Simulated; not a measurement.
How long does CCSD(T) take for C10H12O2Ti?

C10H12O2Ti (SMILES [OH][Ti]12345678([OH])([CH]9[CH]1[CH]2[CH]3[CH]94)[CH]1[CH]5[CH]6[CH]7[CH]18) has 25 atoms, and is taken here as neutral and with spin multiplicity 1. A run at the CCSD(T)/def2-TZVPP level (604 basis functions) took 1.9 min, on one NVIDIA H100 GPU and 11 threads of an AMD EPYC 7R13 (Zen 3). Every run below took under five minutes.

Neighbour distances include: Ti–O 1.88 Å, Ti–C 2.39 to 2.42 Å, C–C 1.40 to 1.42 Å, O–H 0.96 Å. Single points, run with an electronic-structure code. Each one ran with one NVIDIA H100 GPU and 11 threads of an AMD EPYC 7R13 (Zen 3).

Method      Basis                        Energy (hartree)  Correlation energy (hartree)  HOMO–LUMO gap (eV)  Dipole (D)  Wall time  Notes
BLYP-D4     def2-TZVPP (604 functions)   −1388.42322       –                             3.24                –           9.5 s
revPBE-D4   def2-TZVPP (604 functions)   −1388.37289       –                             3.32                –           10 s
B97M-V      def2-TZVPP (604 functions)   −1388.32365       –                             3.65                –           11 s
r²SCAN-D4   def2-TZVPP (604 functions)   −1388.24070       –                             3.58                0.99        9.5 s      also forces
HSE06-D4    def2-TZVPP (604 functions)   −1387.69664       –                             4.59                –           5.5 s
PBE0-D4     def2-TZVPP (604 functions)   −1387.73589       –                             5.36                –           12 s
r²SCANh-D4  def2-TZVPP (604 functions)   −1388.19529       –                             4.37                –           6.5 s
B2PLYP      def2-TZVPP (604 functions)   −1387.94024       –                             –                   –           9.5 s      17 frozen orbitals
MP2         def2-QZVPP (1137 functions)  −1386.88859       −2.78536                      –                   –           13 s       17 frozen orbitals
RPA@PBE     def2-TZVPP (604 functions)   −1387.89953       −4.00776                      –                   –           9.0 s      17 frozen orbitals
CCSD(T)     def2-TZVPP (604 functions)   −1386.81787       −2.75162                      –                   –           1.9 min    17 frozen orbitals

No ratio to BLYP-D4/def2-TZVPP is drawn for the higher levels, because of different settings or a GPU on a shared host.

The CCSD(T)/def2-TZVPP run was launched with:
    dft run in.yaml --threads 11 --pin off --events-out ev --progress --plain --max-ram 174080MiB --backend cuda --devices 0, --max-vram 75GiB

Each time is the wall time of a single run on a host shared with other jobs, which makes it rough. The program was a development build of December 2026, and later builds may differ in speed. Unless noted, its times include a search for a lower state from other starts. The results hold for the settings shown, and need not be converged.
